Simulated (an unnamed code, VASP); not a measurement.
What r²SCAN cost for GeP4Te2

The system is a crystal of composition GeP4Te2. A relaxation of cell and atoms at the r²SCAN+rVV10 level (7 atoms, 6×6×4 k mesh) finished in 2.3 min in the unnamed code, on 4 threads of an Arm Neoverse V1.

Starting cell: 7 atoms, space group C2/m, edges of 6.956, 6.956 and 6.002 Å, angles of 106.9°, 106.9° and 32.2°, 21.06 Å³ per atom. Relaxation of cell and atoms, computed with the unnamed code. Settings: plane waves to 500 eV with PAW; a 6×6×4 k mesh; no spin polarisation. r²SCAN+rVV10 took 2.3 min on 4 threads of an Arm Neoverse V1. Result: relaxed volume 21.91 Å³/atom, no gap.

The cell is the same as at the start above. Single point with forces and stress, run with VASP 6.6.1. Settings: plane waves to 500 eV with PAW (Ge_d, P, Te); a 6×6×4 k mesh; no spin polarisation; PBEsol, with 1 MPI rank on an AMD EPYC (Zen 5). Result: no gap, pressure 0.0 GPa, largest force 0.023 eV/Å.

The r²SCAN+rVV10 run was launched with:
    dft run input.yaml --threads 4 --pin off --max-ram 4608MiB --backend cpu --events-out ev --progress --plain --runs-dir out

Times are wall-clock times, each measured once on a shared host, where other jobs can slow it. The times of the unnamed code are those of a development build of December 2026. The results hold for the settings shown, and need not be converged.
